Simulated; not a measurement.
# The cost of calculations on C4H10AlF

C4H10AlF (SMILES C[C](C)(C)[AlH][F]) has 16 atoms, and is taken here as neutral and with spin multiplicity 1. A run at the r²SCAN-D4/def2-SVP level (138 basis functions) finished in 3.6 s, on 2 threads of an Arm Neoverse V2.

Neighbour distances include: Al–F 1.65 Å, Al–C 2.03 Å, C–C 1.53 to 1.54 Å, Al–H 1.53 Å. Single points, run with an electronic-structure code. Each one ran with 2 threads of an Arm Neoverse V2.
- r²SCAN-D4 (def2-SVP, 138 functions; no search from other starts): 3.6 s; energy −500.33914 hartree, HOMO–LUMO gap 4.87 eV
- HF (STO-3G, 44 functions): 0.24 s; energy −492.55799 hartree

No cost ratio is given, since the runs differ in settings.

The r²SCAN-D4/def2-SVP run was launched with `dft run input.yaml --threads 2 --pin off --max-ram 6090MiB --events-out events.jsonl --progress --plain --runs-dir runs`.

Times are wall-clock times, each measured once on a shared host, where other jobs can slow it. The times of the program are those of a development build of December 2026. Unless noted, its times include a search for a lower state from other starts. The results hold for the settings shown, and need not be converged.
